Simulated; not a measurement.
What PBE and CCSDT(Q) cost for BGeSiH

BGeSiH has 4 atoms, and is taken here with a charge of +1 and with spin multiplicity 2. A run at the CCSDT(Q)/cc-pVDZ level (64 basis functions) needed 2.8 min, on 1 thread of an Arm Neoverse V2. Every run below took under five minutes.

Neighbour distances include: Ge–Si 2.53 Å, B–Ge 2.01 Å, B–Si 1.92 Å, Ge–H 1.77 Å. Single points, run with an electronic-structure code.

Method          Basis                    Energy (hartree)  Correlation energy (hartree)  Wall time  Hardware                                            Notes
BLYP            cc-pVDZ (64 functions)   −2391.50218       –                             28 s       1 thread, Arm Neoverse V2                           unrestricted
PBE             cc-pVDZ (64 functions)   −2390.95027       –                             29 s       1 thread, Arm Neoverse V2                           unrestricted
r²SCAN          cc-pVDZ (64 functions)   −2391.39103       –                             1.9 min    1 thread, Arm Neoverse V2                           unrestricted
HF              cc-pVDZ (64 functions)   −2389.10034       –                             17 s       1 thread, Arm Neoverse V2                           unrestricted
B3LYP           cc-pVDZ (64 functions)   −2391.50766       –                             21 s       1 thread, Arm Neoverse V2                           unrestricted
HSE06           cc-pVDZ (64 functions)   −2391.01726       –                             58 s       1 thread, Arm Neoverse V2                           unrestricted
PBE0            cc-pVDZ (64 functions)   −2391.02419       –                             40 s       1 thread, Arm Neoverse V2                           unrestricted
B2PLYP          cc-pVDZ (64 functions)   −2390.86476       –                             55 s       1 thread, Arm Neoverse V2                           20 frozen orbitals; unrestricted
MP2             cc-pVDZ (64 functions)   −2389.27211       −0.17185                      14 s       1 thread, Arm Neoverse V2                           20 frozen orbitals; unrestricted; density fitting
RPA@PBE         cc-pVDZ (64 functions)   −2389.45935       −0.42088                      31 s       1 thread, Arm Neoverse V2                           20 frozen orbitals; unrestricted
SC-NEVPT2(9,9)  cc-pVDZ (64 functions)   −2389.30459       –                             27 s       1 thread, Arm Neoverse V2                           frozen core; restricted open-shell
CCSD(T)         cc-pVDZ (64 functions)   −2389.34551       −0.25802                      94 s       1 thread, Arm Neoverse V2                           20 frozen orbitals; unrestricted
CCSD(T)         cc-pVTZ (121 functions)  −2389.47707       −0.32433                      37 s       1 × NVIDIA H100 + 2 threads, AMD EPYC 7R13 (Zen 3)  20 frozen orbitals; restricted open-shell
CCSDT(Q)        cc-pVDZ (64 functions)   −2389.35260       −0.28685                      2.8 min    1 thread, Arm Neoverse V2                           20 frozen orbitals; restricted open-shell

No ratio to PBE/cc-pVDZ is drawn for the higher levels, because of different hardware or settings or searches for a lower state. Some correlated runs don't start from the lowest Hartree–Fock determinant. ⟨S²⟩ of the unrestricted determinant reaches 2.07, against 0.75 for a pure spin state. The T1 diagnostic reaches 0.085, so coupled cluster is less dependable here than usual.

The CCSDT(Q)/cc-pVDZ run was launched with:
    dft run in.yaml --threads 1 --pin off --events-out ev --progress --plain --max-ram 2393MiB

Times are wall-clock times, each measured once on a host shared with other jobs, which makes it rough. Other jobs may have used the GPU too. The times of the program are those of a development build of December 2026. Unless noted, its times include a search for a lower state from other starts. Results belong to these settings; their convergence is not shown here.
